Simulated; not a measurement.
# CaEu3 at 2 levels of theory: results, times and hardware

The system is a crystal of composition CaEu3. A run at the r²SCAN+U level (4 atoms, 6×6×6 k mesh) took 21 s, on 4 threads of an Arm Neoverse V2, building on an earlier run. Every run below took under ten minutes.

Cell: 4 atoms, space group Fm-3m, edges of 6.314 Å, angles of 60°, 44.51 Å³ per atom. Single points with forces, stress and populations, computed with an electronic-structure code. Settings: spin-polarised.
- PBE (plane waves to 420 eV with PAW; 8×8×8 mesh; also analysis of states): 5.9 min on 1 thread of an Arm Neoverse V2; no gap, pressure −0.7 GPa, net moment 22.20 μB
- r²SCAN+U (plane waves to 500 eV with PAW; 6×6×6 mesh; U = 4 eV on Eu; started from an earlier run): 21 s on 4 threads of an Arm Neoverse V2; no gap, pressure 0.6 GPa, net moment 23.88 μB

No cost ratio is given, since the runs differ in hardware and settings.

The r²SCAN+U run was launched with `dft run input.yaml --threads 4 --pin off --max-ram 6144MiB --backend cpu --events-out ev --progress --plain --runs-dir out`.

Each time is the wall time of a single run on a host shared with other jobs, which makes it rough. The times of the program are those of a development build of December 2026. With spin, its times can include a search for a lower state. Results belong to these settings; their convergence is not shown here.
